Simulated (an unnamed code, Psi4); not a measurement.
# What CCSD(T) cost for Al2H6O2

Al2H6O2 has 10 atoms, and is taken here as neutral and with spin multiplicity 1. A run at the CCSD(T)/def2-TZVPP level (230 basis functions) finished in 92 s in the unnamed code, on 4 threads of an Arm Neoverse N1.

Neighbour distances: Al–Al 2.81 Å, Al–O 1.86 Å, Al–H 1.59 Å, O–H 0.96 Å. Single points, computed with the unnamed code. Each run used 4 threads of an Arm Neoverse N1.

| Method | Basis | Energy (hartree) | Correlation energy (hartree) | HOMO–LUMO gap (eV) | Wall time | Notes |
| --- | --- | --- | --- | --- | --- | --- |
| BLYP-D4 | def2-TZVPP (230 functions) | −639.14479 | – | 5.20 | 2.7 s |  |
| revPBE-D4 | def2-TZVPP (230 functions) | −639.00869 | – | 5.27 | 2.7 s |  |
| B97M-V | def2-TZVPP (230 functions) | −639.01252 | – | 5.78 | 11 s |  |
| r²SCAN-D4 | def2-TZVPP (230 functions) | −639.03545 | – | 6.00 | 6.5 s | also forces |
| HSE06-D4 | def2-TZVPP (230 functions) | −638.74769 | – | 6.51 | 4.1 s |  |
| PBE0-D4 | def2-TZVPP (230 functions) | −638.76794 | – | 7.28 | 3.8 s |  |
| r²SCAN0-D4 | def2-TZVPP (230 functions) | −639.00637 | – | 7.79 | 7.0 s |  |
| B2PLYP | def2-TZVPP (230 functions) | −638.83165 | – | – | 6.5 s | 12 frozen orbitals |
| MP2 | def2-QZVPP (434 functions) | −638.05796 | −0.71900 | – | 23 s | 12 frozen orbitals |
| RPA@PBE | def2-TZVPP (230 functions) | −638.37500 | −1.11145 | – | 6.0 s | 12 frozen orbitals |
| CCSD(T) | def2-TZVPP (230 functions) | −638.03793 | −0.72198 | – | 92 s | 12 frozen orbitals |

On like hardware and at like settings, B2PLYP/def2-TZVPP took about 2.4 times as long as BLYP-D4/def2-TZVPP, RPA@PBE/def2-TZVPP about 2.3 times and CCSD(T)/def2-TZVPP about 34 times. No ratio to BLYP-D4/def2-TZVPP is drawn for r²SCAN-D4/def2-TZVPP or MP2/def2-QZVPP, since the runs differ in settings.

Neighbour distances: Al–Al 2.81 Å, Al–O 1.86 Å, Al–H 1.59 Å, O–H 0.96 Å. Single points, computed with Psi4 1.11. Settings: density fitting. Hardware for each run: 2 threads of an AMD EPYC 7R43 (Zen 3).

| Method | Basis | Energy (hartree) | Correlation energy (hartree) | HOMO–LUMO gap (eV) | Dipole (D) | Notes |
| --- | --- | --- | --- | --- | --- | --- |
| PBE-D4 | def2-TZVPP (230 functions) | −638.71236 | – | 5.18 | 0.03 |  |
| r²SCAN-D4 | def2-TZVPP (230 functions) | −639.03551 | – | 6.00 | 0.03 |  |
| ωB97M-V | def2-TZVPP (230 functions) | −639.07288 | – | 11.04 | 0.03 |  |
| MP2 | def2-QZVPP (434 functions) | −638.05762 | −0.71878 | – | – | 12 frozen orbitals; density fitting for correlation |
| CCSD(T) | def2-TZVPP (230 functions) | −638.03840 | −0.72252 | – | – | 12 frozen orbitals; density fitting for correlation |

No ratio to PBE-D4/def2-TZVPP is drawn for the higher levels, since the runs differ in settings.

The CCSD(T)/def2-TZVPP (unnamed code) run was launched with `dft run in.yaml --threads 4 --pin off --events-out ev --progress --plain --max-ram 10444MiB`.

Each time is the wall time of a single run on a shared host, where other jobs can slow it. The times of the unnamed code are those of a development build of December 2026. Unless noted, its times include a search for a lower state from other starts. The results hold for the settings shown, and need not be converged.
